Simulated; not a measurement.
# B62SnN64: results and run times by method

The system is a supercell of composition B62SnN64 with a charge of −1 per cell. A run at the HSE06 level (127 atoms, 1×1×1 shifted k mesh) finished in 71 s, on one NVIDIA H100 GPU and 4 threads of an AMD EPYC 7R13 (Zen 3), building on an earlier run.

Cell: 127 atoms, edges of 9.953, 9.953 and 12.991 Å, angles of 90°, 90° and 120°, 8.78 Å³ per atom. Single points with forces, run with an electronic-structure code. Settings: spin-polarised; total moment held. Hardware for each run: one NVIDIA H100 GPU and 4 threads of an AMD EPYC 7R13 (Zen 3).

| Method | Basis | k mesh | Gap (eV) | Largest force (eV/Å) | Net moment (μB) | Wall time | Notes |
| --- | --- | --- | --- | --- | --- | --- | --- |
| PBE | PAW (an earlier set), 420 eV | 2×2×2 shifted | 0.54 | 0.115 | 1.00 | 33 s | started from an earlier run; also populations, field gradients and analysis of states |
| r²SCAN | PAW (an earlier set), 500 eV | 1×1×1 shifted | 0.99 | 0.446 | 1.00 | 13 s |  |
| HSE06 | PAW (an earlier set), 420 eV | 1×1×1 shifted | 1.58 | 0.710 | 1.00 | 71 s | started from an earlier run; also populations, field gradients and analysis of states |

No ratio to PBE is drawn for r²SCAN or HSE06, since the runs differ in settings.

Times are wall-clock times, each measured once on a host shared with other jobs, which makes it rough. Other jobs may have used the GPU too. The times of the program are those of a development build of December 2026. With spin, its times can include a search for a lower state. Gaps lie between the cell's highest filled and lowest empty level on the k mesh. The 1×1×1 mesh is coarse, and a denser one would cost more. Results belong to these settings; their convergence is not shown here.
